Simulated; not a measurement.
# How long does r²SCAN take for C5H8FNO?

C5H8FNO (SMILES CC(F)=C(O)CC=N) has 16 atoms, and is taken here as neutral and with spin multiplicity 1. A run at the r²SCAN-D4/def2-SVP level (152 basis functions) needed 5.1 s, on 2 threads of an Arm Neoverse V1. Every run below took under ten seconds.

Neighbour distances include: C–F 1.37 Å, C–O 1.36 Å, C–N 1.26 Å, C–C 1.33 to 1.52 Å. Single points, computed with an electronic-structure code. Each one ran with 2 threads of an Arm Neoverse V1.

| Method | Basis | Energy (hartree) | HOMO–LUMO gap (eV) | Wall time | Notes |
| --- | --- | --- | --- | --- | --- |
| r²SCAN-D4 | def2-SVP (152 functions) | −424.58245 | 3.02 | 5.1 s | no search from other starts |
| HF | STO-3G (48 functions) | −417.22715 | – | 0.38 s |  |

No cost ratio is given, since the runs differ in settings.

The r²SCAN-D4/def2-SVP run was launched with `dft run input.yaml --threads 2 --pin off --max-ram 5220MiB --events-out events.jsonl --progress --plain --runs-dir runs`.

Each time is the wall time of a single run on a host shared with other jobs, which makes it rough. The times of the program are those of a development build of December 2026. Unless noted, its times include a search for a lower state from other starts. Results belong to these settings; their convergence is not shown here.
